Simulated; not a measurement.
# Co8Al8F at 2 levels of theory: results, times and hardware

The system is a supercell of composition Co8Al8F. A run at the r²SCAN level (17 atoms, 3×3×3 k mesh) finished in 39 s, on 4 threads of an Intel Xeon Platinum 8259CL (Cascade Lake).

Cell: 17 atoms, edges of 5.703 Å, angles of 90°, 10.91 Å³ per atom. Single points with forces, computed with an electronic-structure code. Settings: no spin polarisation. Hardware for each run: 4 threads of an Intel Xeon Platinum 8259CL (Cascade Lake).

| Method | Basis | k mesh | Gap (eV) | Largest force (eV/Å) | Wall time |
| --- | --- | --- | --- | --- | --- |
| PBE | PAW (an earlier set), 420 eV | 6×6×6 | none | 0.083 | 1.8 min |
| r²SCAN | PAW (an earlier set), 500 eV | 3×3×3 | none | 0.270 | 39 s |

No ratio is drawn from the two times, since the runs differ in settings.

The r²SCAN run was launched with `dft run input.yaml --threads 4 --pin off --max-ram 9420MiB --backend cpu --events-out ev --progress --plain --runs-dir out`.

Each time is the wall time of a single run on a host shared with other jobs, which makes it rough. The program was a development build of December 2026, and later builds may differ in speed. Results belong to these settings; their convergence is not shown here.
